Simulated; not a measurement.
# How long does PBE0 take for TlInSe2?

The system is a crystal of composition TlInSe2. A run at the PBE0 level (8 atoms, 4×4×4 k mesh) took 2.5 min, on 2 threads of an Intel Xeon Platinum 8488C (Sapphire Rapids). Every run below took under ten minutes.

Starting cell: 8 atoms, space group I4/mcm, edges of 6.735 Å, angles of 105.3°, 105.3° and 118.1°, 28.90 Å³ per atom. Relaxations of cell and atoms, run with an electronic-structure code. Settings: a 6×6×6 k mesh; no spin polarisation.
- PBE (plane waves to 420 eV with PAW): 2.4 min on 1 thread of an Arm Neoverse V2; relaxed volume 29.80 Å³/atom, gap 0.74 eV
- r²SCAN (plane waves to 500 eV with PAW): 6.2 min on 1 thread of an Arm Neoverse N1; relaxed volume 28.81 Å³/atom, gap 1.03 eV

No cost ratio is given, since the runs differ in hardware and settings.

Another cell: 8 atoms, space group I4/mcm, edges of 6.594 Å, angles of 105.5°, 105.5° and 117.8°, 27.15 Å³ per atom. Single points with forces, stress, DOS, Bader charges, populations and fields on a grid, run with an electronic-structure code. Settings: plane waves to 420 eV with PAW (an earlier set); no spin polarisation. Hardware for each run: 2 threads of an Intel Xeon Platinum 8488C (Sapphire Rapids).
- PBEsol (6×6×6 mesh; also bands on a path): 49 s; gap 0.40 eV, pressure 0.0 GPa, largest force 0.001 eV/Å
- PBE0 (4×4×4 mesh): 2.5 min; gap 1.60 eV, pressure 1.4 GPa, largest force 0.232 eV/Å

No ratio is drawn from the two times, since the runs differ in settings.

The PBE0 run was launched with `dft run input.yaml --threads 2 --pin off --max-ram 5632MiB --backend cpu --events-out ev --progress --plain --runs-dir out`.

Times are wall-clock times, each measured once on a shared host, where other jobs can slow it. The program was a development build of December 2026, and later builds may differ in speed. Gaps are read on the k mesh, which can miss the band edges. Results belong to these settings; their convergence is not shown here.
